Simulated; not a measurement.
What HF and r²SCAN cost for C2H7GaSi

C2H7GaSi (SMILES C[SiH-][Ga+][CH3]) has 11 atoms, and is taken here as neutral and with spin multiplicity 1. A run at the r²SCAN-D4/def2-SVP level (113 basis functions) needed 2.5 s, on 2 threads of an Arm Neoverse V1. Every run below took under ten seconds.

Neighbour distances include: Ga–Si 2.50 Å, Ga–C 2.16 Å, Si–C 1.95 Å, Si–H 1.54 Å. Single points, computed with an electronic-structure code. Each one ran with 2 threads of an Arm Neoverse V1.

Method     Basis                     Energy (hartree)  Wall time  Notes
r²SCAN-D4  def2-SVP (113 functions)  −2294.23086       2.5 s      no search from other starts
HF         STO-3G (44 functions)     −2265.24636       0.81 s

No cost ratio is given, since the runs differ in settings.

The r²SCAN-D4/def2-SVP run was launched with:
    dft run input.yaml --threads 2 --pin off --max-ram 4350MiB --events-out events.jsonl --progress --plain --runs-dir runs

Times are wall-clock times, each measured once on a host shared with other jobs, which makes it rough. The program was a development build of December 2026, and later builds may differ in speed. Unless noted, its times include a search for a lower state from other starts. The results hold for the settings shown, and need not be converged.
